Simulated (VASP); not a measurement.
# BaMgSbF at 3 levels of theory: results, times and hardware

The system is a crystal of composition BaMgSbF. A relaxation of cell and atoms at the r²SCAN level (8 atoms, 6×6×4 k mesh) finished in 15 min in VASP, with 2 MPI ranks on an Intel Xeon 6975P-C (Granite Rapids).

Starting cell: 8 atoms, space group P4/nmm, edges of 4.573, 4.573 and 9.818 Å, angles of 90°, 25.67 Å³ per atom. Relaxations of cell and atoms, computed with VASP 6.6.1. Settings: plane waves to 600 eV with PAW (Ba_sv, F, Mg, Sb); a 6×6×4 k mesh; no spin polarisation. Each one ran with 2 MPI ranks on an Intel Xeon 6975P-C (Granite Rapids).

| Method | Relaxed volume (Å³/atom) | Gap (eV) | Wall time |
| --- | --- | --- | --- |
| LDA | 24.45 | 1.13 | 5.1 min |
| RPBE | 28.01 | 1.30 | 6.9 min |
| r²SCAN | 26.33 | 1.55 | 15 min |

No ratio to LDA is drawn for r²SCAN, because of possibly different numbers of steps. The cell relaxes to 26.33 Å³ per atom with r²SCAN, against 24.45 with LDA.

The r²SCAN run was launched with `mpirun -np 2 vasp_std > vasp.out`.

Times are wall-clock times, each measured once on a shared host, where other jobs can slow it. Gaps are read on the k mesh, which can miss the band edges. Results belong to these settings; their convergence is not shown here.
